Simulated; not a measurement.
# Timings for BH2Cl2F: PBE, CCSD(T) and more

BH2Cl2F has 6 atoms, and is taken here as neutral and with spin multiplicity 1. A run at the CCSD(T)/def2-TZVPP level (174 basis functions) finished in 41 s, on 2 threads of an Arm Neoverse V1.

Neighbour distances: B–Cl 1.74 Å, B–F 1.31 Å, H–H 0.75 Å. No bond of normal length joins BCl2F and H2, which come within 3.03 Å. The geometry need not be a minimum. Single points, run with an electronic-structure code. Each one ran with 2 threads of an Arm Neoverse V1.

| Method | Basis | Energy (hartree) | Correlation energy (hartree) | HOMO–LUMO gap (eV) | Wall time | Notes |
| --- | --- | --- | --- | --- | --- | --- |
| LDA | def2-TZVPP (174 functions) | −1042.58088 | – | – | 0.90 s |  |
| PBE-D4 | def2-TZVPP (174 functions) | −1045.97982 | – | – | 1.6 s |  |
| B97M-V | def2-TZVPP (174 functions) | −1046.23034 | – | – | 8.5 s |  |
| r²SCAN-D4 | def2-TZVPP (174 functions) | −1046.37507 | – | – | 3.5 s |  |
| HF | STO-3G (30 functions) | −1032.82998 | – | – | 0.10 s |  |
| B3LYP-D4 | def2-TZVPP (174 functions) | −1046.53518 | – | – | 2.5 s |  |
| PBE0-D4 | def2-TZVPP (174 functions) | −1046.05897 | – | 8.43 | 2.4 s |  |
| ωB97M-V | def2-TZVPP (174 functions) | −1046.40679 | – | – | 7.5 s |  |
| B2PLYP | def2-TZVPP (174 functions) | −1046.15451 | – | – | 3.8 s | 12 frozen orbitals |
| MP2 | def2-QZVPP (314 functions) | −1045.33366 | −0.82099 | – | 11 s | 12 frozen orbitals |
| RPA@PBE | def2-TZVPP (174 functions) | −1045.64105 | −1.20766 | – | 3.5 s | 12 frozen orbitals |
| CCSD(T) | def2-TZVPP (174 functions) | −1045.29990 | −0.81852 | – | 41 s | 12 frozen orbitals |

With matching settings and hardware, B2PLYP/def2-TZVPP took about 2.3 times as long as PBE-D4/def2-TZVPP, RPA@PBE/def2-TZVPP about 2.1 times and CCSD(T)/def2-TZVPP about 25 times. No ratio to PBE-D4/def2-TZVPP is drawn for MP2/def2-QZVPP, since the runs differ in settings.

The CCSD(T)/def2-TZVPP run was launched with `dft run in.yaml --threads 2 --pin off --events-out ev --progress --plain --max-ram 4352MiB`.

Times are wall-clock times, each measured once on a host shared with other jobs, which makes it rough. The times of the program are those of a development build of December 2026. Unless noted, its times include a search for a lower state from other starts. Results belong to these settings; their convergence is not shown here.
